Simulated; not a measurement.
# How long does r²SCAN take for CH6BGaS?

CH6BGaS (SMILES [GaH2][S+]1[BH2-]C1) has 10 atoms, and is taken here as neutral and with spin multiplicity 1. A run at the r²SCAN-D4/def2-SVP level (108 basis functions) needed 3.9 s, on 2 threads of an Arm Neoverse N1. Every run below took under ten seconds.

Neighbour distances include: Ga–S 2.27 Å, C–S 1.85 Å, B–S 2.05 Å, B–C 1.55 Å. Single points, run with an electronic-structure code. Each one ran with 2 threads of an Arm Neoverse N1.
- r²SCAN-D4 (def2-SVP, 108 functions; no search from other starts): 3.9 s; energy −2389.11455 hartree
- HF (STO-3G, 43 functions): 0.40 s; energy −2359.32738 hartree

No cost ratio is given, since the runs differ in settings.

The r²SCAN-D4/def2-SVP run was launched with `dft run input.yaml --threads 2 --pin off --max-ram 4350MiB --events-out events.jsonl --progress --plain --runs-dir runs`.

Each time is the wall time of a single run on a shared host, where other jobs can slow it. The program was a development build of December 2026, and later builds may differ in speed. Unless noted, its times include a search for a lower state from other starts. Results belong to these settings; their convergence is not shown here.
